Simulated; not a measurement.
# What PBEsol and HSE06 cost for KGa32As32

The system is a supercell of composition KGa32As32 with a charge of +1 per cell. A run at the HSE06 level (65 atoms, 1×1×1 shifted k mesh) took 82 s, on one NVIDIA H100 GPU and 4 threads of an AMD EPYC 7R13 (Zen 3). Every run below took under five minutes.

Cell: 65 atoms, edges of 11.320 Å, angles of 90°, 22.32 Å³ per atom. Single point with forces, populations and analysis of states, computed with an electronic-structure code. Settings: plane waves to 420 eV with PAW; a 1×1×1 shifted k mesh; no spin polarisation; symmetry off. HSE06 took 82 s on one NVIDIA H100 GPU and 4 threads of an AMD EPYC 7R13 (Zen 3). Result: largest force 0.054 eV/Å.

At one k point in this cell, the results of HSE06 may be off.

Starting cell: 65 atoms, edges of 11.320 Å, angles of 90°, 22.32 Å³ per atom. Its atoms' positions may differ from those above. Relaxation of the atoms, computed with an electronic-structure code. Further output: populations. Settings: plane waves to 420 eV with PAW; a 1×1×1 shifted k mesh; no spin polarisation; symmetry off. PBEsol took 14 s on one NVIDIA H100 GPU and 4 threads of an AMD EPYC 7R13 (Zen 3). Result: gap 1.26 eV.

The HSE06 run was launched with `dft run in.yaml --threads 4 --pin off --max-ram 38950MiB --runs-dir r --events-out ev --progress --plain --backend cuda --devices 0, --max-vram 37GiB`.

Times are wall-clock times, each measured once on a host shared with other jobs, which makes it rough. Other jobs may have used the GPU too. The times of the program are those of a development build of December 2026. Gaps lie between the cell's highest filled and lowest empty level on the k mesh. Results belong to these settings; their convergence is not shown here.
